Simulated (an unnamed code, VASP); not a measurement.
# The cost of calculations on Na2PbI4

The system is a crystal of composition Na2PbI4. A relaxation of cell and atoms at the r²SCAN+rVV10 level (7 atoms, 4×4×6 k mesh) needed 2.0 min in the unnamed code, on 4 threads of an Arm Neoverse V1.

Starting cell: 7 atoms, space group P4/mmm, edges of 8.214, 8.214 and 4.103 Å, angles of 90°, 39.55 Å³ per atom. Relaxation of cell and atoms, computed with the unnamed code. Further output: fields on a grid. Settings: plane waves to 500 eV with PAW; a 4×4×6 k mesh; no spin polarisation. r²SCAN+rVV10 took 2.0 min on 4 threads of an Arm Neoverse V1. Result: relaxed volume 40.60 Å³/atom, no gap.

The cell is the same as at the start above. Single point with forces and stress, computed with VASP 6.6.1. Settings: plane waves to 500 eV with PAW (I, Na_pv, Pb_d); a 4×4×6 k mesh; no spin polarisation; PBEsol with 1 MPI rank on an AMD EPYC (Zen 5). Result: no gap, pressure 0.0 GPa.

The r²SCAN+rVV10 run was launched with `dft run input.yaml --threads 4 --pin off --max-ram 4608MiB --backend cpu --events-out ev --progress --plain --runs-dir out`.

Times are wall-clock times, each measured once on a shared host, where other jobs can slow it. The unnamed code was a development build of December 2026, and later builds may differ in speed. The results hold for the settings shown, and need not be converged.
